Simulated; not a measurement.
# What PBE and r²SCAN cost for Cu2SeF2

The system is a crystal of composition Cu2SeF2. A run at the r²SCAN level (5 atoms, 12×12×4 k mesh) finished in 18 s, on 1 thread of an Intel Xeon Platinum 8488C (Sapphire Rapids).

Cell: 5 atoms, space group P-3m1, edges of 3.329, 3.329 and 7.509 Å, angles of 90°, 90° and 120°, 14.41 Å³ per atom. Single points with forces and stress, computed with an electronic-structure code. Settings: a 12×12×4 k mesh; no spin polarisation. Hardware for each run: 1 thread of an Intel Xeon Platinum 8488C (Sapphire Rapids).
- PBE (plane waves to 420 eV with PAW; also bands on a path, DOS, Bader charges, populations and fields on a grid): 65 s; no gap, pressure 0.0 GPa, largest force 0.003 eV/Å
- r²SCAN (plane waves to 500 eV with PAW): 18 s; no gap, pressure −3.7 GPa, largest force 0.213 eV/Å

No cost ratio is given, since the runs differ in settings.

The r²SCAN run was launched with `dft run input.yaml --threads 1 --pin off --max-ram 2560MiB --backend cpu --events-out ev --progress --plain --runs-dir out`.

Each time is the wall time of a single run on a shared host, where other jobs can slow it. The times of the program are those of a development build of December 2026. The results hold for the settings shown, and need not be converged.
